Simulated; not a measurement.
# The cost of calculations on C2H6GeOS

C2H6GeOS (SMILES OC(=S)[CH2][GeH3]) has 11 atoms, and is taken here as neutral and with spin multiplicity 1. A run at the CCSD(T)/def2-TZVPP level (267 basis functions) needed 5.1 min, on 4 threads of an Arm Neoverse V2. Every run below took under ten minutes.

Neighbour distances include: Ge–C 1.98 Å, C–S 1.62 Å, C–O 1.34 Å, C–C 1.48 Å. Single points, run with an electronic-structure code. Each one ran with 4 threads of an Arm Neoverse V2.

| Method | Basis | Energy (hartree) | Correlation energy (hartree) | HOMO–LUMO gap (eV) | Dipole (D) | Wall time | Notes |
| --- | --- | --- | --- | --- | --- | --- | --- |
| BLYP-D4 | def2-TZVPP (267 functions) | −2630.32181 | – | 2.87 | – | 2.5 s |  |
| revPBE-D4 | def2-TZVPP (267 functions) | −2630.05138 | – | 2.93 | – | 2.4 s |  |
| B97M-V | def2-TZVPP (267 functions) | −2629.79542 | – | 3.41 | – | 11 s |  |
| r²SCAN-D4 | def2-TZVPP (267 functions) | −2630.18504 | – | 3.27 | 4.39 | 6.0 s | also forces |
| CAM-B3LYP-D4 | def2-TZVPP (267 functions) | −2630.36867 | – | 7.44 | – | 4.7 s |  |
| HSE06-D4 | def2-TZVPP (267 functions) | −2629.71641 | – | 4.22 | – | 4.4 s |  |
| PBE0-D4 | def2-TZVPP (267 functions) | −2629.73181 | – | 5.00 | – | 4.0 s |  |
| PBE-QIDH | def2-TZVPP (267 functions) | −2629.28800 | – | – | – | 8.0 s | 17 frozen orbitals |
| MP2 | def2-QZVPP (510 functions) | −2628.42824 | −1.32448 | – | – | 31 s | 17 frozen orbitals |
| RPA@PBE | def2-TZVPP (267 functions) | −2628.58340 | −1.61764 | – | – | 7.0 s | 17 frozen orbitals |
| CCSD(T) | def2-TZVPP (267 functions) | −2628.13042 | −1.08703 | – | – | 5.1 min | 17 frozen orbitals |

On like hardware and at like settings, PBE-QIDH/def2-TZVPP took about 3.3 times as long as BLYP-D4/def2-TZVPP, RPA@PBE/def2-TZVPP about 2.8 times and CCSD(T)/def2-TZVPP about 120 times. No ratio to BLYP-D4/def2-TZVPP is drawn for r²SCAN-D4/def2-TZVPP or MP2/def2-QZVPP, since the runs differ in settings.

The CCSD(T)/def2-TZVPP run was launched with `dft run in.yaml --threads 4 --pin off --events-out ev --progress --plain --max-ram 10444MiB`.

Each time is the wall time of a single run on a host shared with other jobs, which makes it rough. The program was a development build of December 2026, and later builds may differ in speed. Unless noted, its times include a search for a lower state from other starts. Results belong to these settings; their convergence is not shown here.
